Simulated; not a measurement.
# How long does PBE0 take for C2H8InN?

C2H8InN has 12 atoms, and is taken here as neutral and with spin multiplicity 3, which need not be its ground state. A run at the PBE0-D4/def2-TZVP level (191 basis functions) took 10 s, on 4 threads of an Arm Neoverse V2. Every run below took under a minute.

Neighbour distances: In–N 2.03 Å, In–C 2.16 Å, N–H 1.02 Å, C–H 1.10 Å. Single points, computed with an electronic-structure code. Settings: def2-TZVP (191 functions); unrestricted; no search from other starts; core potential. Hardware for each run: 4 threads of an Arm Neoverse V2.
- PBE-D4 (started from an earlier run): 3.7 s; energy −325.62712 hartree
- r²SCAN-D4 (started from an earlier run): 8.5 s; energy −325.79350 hartree
- PBE0-D4: 10 s; energy −325.63793 hartree

No ratio to PBE-D4 is drawn for r²SCAN-D4 or PBE0-D4, because of different settings or a start from an earlier run.

The PBE0-D4 run was launched with `dft run in.yaml --threads 4 --pin off --events-out ev --progress --plain --max-ram 3916MiB`.

Each time is the wall time of a single run on a host shared with other jobs, which makes it rough. The times of the program are those of a development build of December 2026. The results hold for the settings shown, and need not be converged.
